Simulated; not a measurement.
# What PBE and CCSD(T) cost for MgSiH4

MgSiH4 has 6 atoms, and is taken here as neutral and with spin multiplicity 1. A run at the CCSD(T)/def2-TZVPP level (130 basis functions) needed 8.0 s, on 2 threads of an Arm Neoverse V1.

Neighbour distances: Si–H 1.49 Å. No bond of normal length joins Mg and SiH4, which come within 3.70 Å. Single points, run with an electronic-structure code. Settings: def2-TZVPP (130 functions). Each one ran with 2 threads of an Arm Neoverse V1.
- PBE-D4: 1.1 s; energy −491.67021 hartree
- r²SCAN-D4: 2.1 s; energy −491.88879 hartree
- B3LYP-D4: 1.4 s; energy −492.01476 hartree
- PBE0-D4: 1.2 s; energy −491.72188 hartree, HOMO–LUMO gap 4.66 eV
- ωB97M-V: 4.8 s; energy −491.90679 hartree
- CCSD(T) (6 frozen orbitals): 8.0 s; energy −491.24439 hartree, correlation energy −0.38282 hartree

At the same numerical settings on the same kind of machine, r²SCAN-D4 took about 2.0 times as long as PBE-D4, ωB97M-V about 4.5 times and CCSD(T) about 7.6 times.

The CCSD(T) run was launched with `dft run in.yaml --threads 2 --pin off --events-out ev --progress --plain --max-ram 4352MiB`.

Each time is the wall time of a single run on a host shared with other jobs, which makes it rough. The times of the program are those of a development build of December 2026. Unless noted, its times include a search for a lower state from other starts. Results belong to these settings; their convergence is not shown here.
